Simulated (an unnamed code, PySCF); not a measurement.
# Timings for C3H7NOSi: r²SCAN, CCSD(T) and more

C3H7NOSi (SMILES O[SiH]1C=CCN1) has 13 atoms, and is taken here as neutral and with spin multiplicity 1. A run at the CCSD(T)/def2-SVP level (123 basis functions) needed 27 s in the unnamed code, on 2 threads of an Intel Xeon at 2.7 GHz.

Neighbour distances include: Si–O 1.67 Å, Si–N 1.73 Å, Si–C 1.87 Å, C–N 1.45 Å. Single points, computed with the unnamed code. Hardware for each run: 2 threads of an Intel Xeon at 2.7 GHz.
- MP2 (def2-TZVPP, 295 functions; 10 frozen orbitals): 18 s; energy −537.15267 hartree, correlation energy −1.05028 hartree
- CCSD(T) (def2-SVP, 123 functions; 10 frozen orbitals): 27 s; energy −536.62497 hartree, correlation energy −0.92269 hartree

No cost ratio is given, since the runs differ in settings.

Another geometry was used too. Neighbour distances include: Si–O 1.63 Å, Si–N 1.72 Å, Si–C 1.88 Å, C–N 1.44 Å. NMR calculation with field gradients and fields on a grid, computed with PySCF 2.14.0 (with in-house routines). Settings: pcSseg-1 (144 functions); density fitting; PBE0. Result: mean C shielding 71.3 ppm, mean H shielding 27.47 ppm, HOMO–LUMO gap 6.82 eV.

Neighbour distances include: Si–O 1.63 Å, Si–N 1.72 Å, Si–C 1.88 Å, C–N 1.44 Å. Single point, run with the unnamed code. Settings: def2-SVP (123 functions); no search from other starts. r²SCAN-D4 took 4.2 s on 2 threads of an Intel Xeon at 2.7 GHz. Result: energy −537.60532 hartree.

The CCSD(T)/def2-SVP run was launched with `dft run input.yaml --threads 2 --pin off --max-ram 4350MiB --events-out events.jsonl --progress --plain --runs-dir runs`.

Times are wall-clock times, each measured once on a host shared with other jobs, which makes it rough. The times of the unnamed code are those of a development build of December 2026. Unless noted, its times include a search for a lower state from other starts. The results hold for the settings shown, and need not be converged.
